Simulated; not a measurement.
C7H17Al: results and run times by method

C7H17Al has 25 atoms, and is taken here as neutral and with spin multiplicity 1. A run at the CCSD(T)/def2-SVP level (201 basis functions) took 17 s, on one NVIDIA H100 GPU and 5 threads of an AMD EPYC 7R13 (Zen 3). Every run below took under a minute.

Neighbour distances: Al–C 1.97 to 2.35 Å, C–C 1.44 to 1.50 Å, C–H 1.08 to 1.10 Å. The geometry comes from a search for a transition state. Single points, run with an electronic-structure code.

Method     Basis                       Energy (hartree)  Correlation energy (hartree)  HOMO–LUMO gap (eV)  Wall time  Hardware                                            Notes
LDA        def2-TZVPP (497 functions)  −515.78637        –                             –                   11 s       1 × NVIDIA H100 + 5 threads, AMD EPYC 7R13 (Zen 3)
PBE-D4     def2-TZVPP (497 functions)  −518.96943        –                             –                   9.5 s      1 × NVIDIA H100 + 5 threads, AMD EPYC 7R13 (Zen 3)
B97M-V     def2-TZVPP (497 functions)  −519.44686        –                             –                   11 s       1 × NVIDIA H100 + 5 threads, AMD EPYC 7R13 (Zen 3)
r²SCAN-D4  def2-TZVPP (497 functions)  −519.29666        –                             –                   8.5 s      1 × NVIDIA H100 + 5 threads, AMD EPYC 7R13 (Zen 3)
HF         STO-3G (61 functions)       −510.71247        –                             –                   0.61 s     5 threads, AMD EPYC 7R13 (Zen 3)
B3LYP-D4   def2-TZVPP (497 functions)  −519.56147        –                             –                   8.0 s      1 × NVIDIA H100 + 5 threads, AMD EPYC 7R13 (Zen 3)
PBE0-D4    def2-TZVPP (497 functions)  −519.04272        –                             5.78                7.5 s      1 × NVIDIA H100 + 5 threads, AMD EPYC 7R13 (Zen 3)
ωB97M-V    def2-TZVPP (497 functions)  −519.30026        –                             –                   16 s       1 × NVIDIA H100 + 5 threads, AMD EPYC 7R13 (Zen 3)
PBE-QIDH   def2-TZVPP (497 functions)  −518.90036        –                             –                   13 s       1 × NVIDIA H100 + 5 threads, AMD EPYC 7R13 (Zen 3)  12 frozen orbitals
MP2        def2-TZVPP (497 functions)  −518.28607        −1.34515                      –                   12 s       1 × NVIDIA H100 + 5 threads, AMD EPYC 7R13 (Zen 3)  12 frozen orbitals
RPA@PBE    def2-TZVPP (497 functions)  −519.14895        −2.29195                      –                   14 s       1 × NVIDIA H100 + 5 threads, AMD EPYC 7R13 (Zen 3)  12 frozen orbitals
CCSD(T)    def2-SVP (201 functions)    −517.79864        −1.24401                      –                   17 s       1 × NVIDIA H100 + 5 threads, AMD EPYC 7R13 (Zen 3)  12 frozen orbitals

No ratio to PBE-D4/def2-TZVPP is drawn for the higher levels, because of different settings or a GPU on a shared host. A busy host probably lengthened several of these runs.

The CCSD(T)/def2-SVP run was launched with:
    dft run in.yaml --threads 5 --pin off --events-out ev --progress --plain --max-ram 66560MiB --backend cuda --devices 0, --max-vram 37GiB

Times are wall-clock times, each measured once on a host shared with other jobs, which makes it rough. Other jobs may have used the GPU too. The times of the program are those of a development build of December 2026. Unless noted, its times include a search for a lower state from other starts. Results belong to these settings; their convergence is not shown here.
